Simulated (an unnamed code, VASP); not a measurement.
# Timings for BeSO4: PBE, HSE06 and more

The system is a crystal of composition BeSO4. A run at the HSE06 level (6 atoms, 3×3×3 k mesh) needed 11 min in VASP, with 1 MPI rank on an Intel Xeon Platinum 8375C (Ice Lake).

Starting cell: 6 atoms, space group I-4, edges of 4.689 Å, angles of 122.8°, 122.8° and 85.2°, 11.59 Å³ per atom. Relaxations of cell and atoms, run with the unnamed code. Settings: a 6×6×6 k mesh; no spin polarisation. Each one ran with 1 thread of an Arm Neoverse V2.

| Method | Basis | Relaxed volume (Å³/atom) | Gap (eV) |
| --- | --- | --- | --- |
| PBE | PAW, 420 eV | 12.15 | 6.92 |
| r²SCAN | PAW, 500 eV | 11.71 | 7.88 |

Another cell: 6 atoms, space group I-4, edges of 4.505, 4.505 and 4.704 Å, angles of 61.4°, 61.4° and 90°, 11.70 Å³ per atom. Single point with forces, stress and fields on a grid, run with VASP 6.6.1. Settings: plane waves to 520 eV with PAW (Be, O, S); a 3×3×3 k mesh; no spin polarisation. HSE06 took 11 min with 1 MPI rank on an Intel Xeon Platinum 8375C (Ice Lake). Result: gap 8.83 eV, pressure −5.4 GPa, largest force 3.167 eV/Å.

The forces show that the atoms are well away from equilibrium. The time of HSE06 includes a first step with PBE, which took 14 s.

Each step of the HSE06 run was launched with `mpirun -np 1 vasp_std > vasp.out`.

Each time is the wall time of a single run on a host shared with other jobs, which makes it rough. Gaps are read on the k mesh, which can miss the band edges. The results hold for the settings shown, and need not be converged.
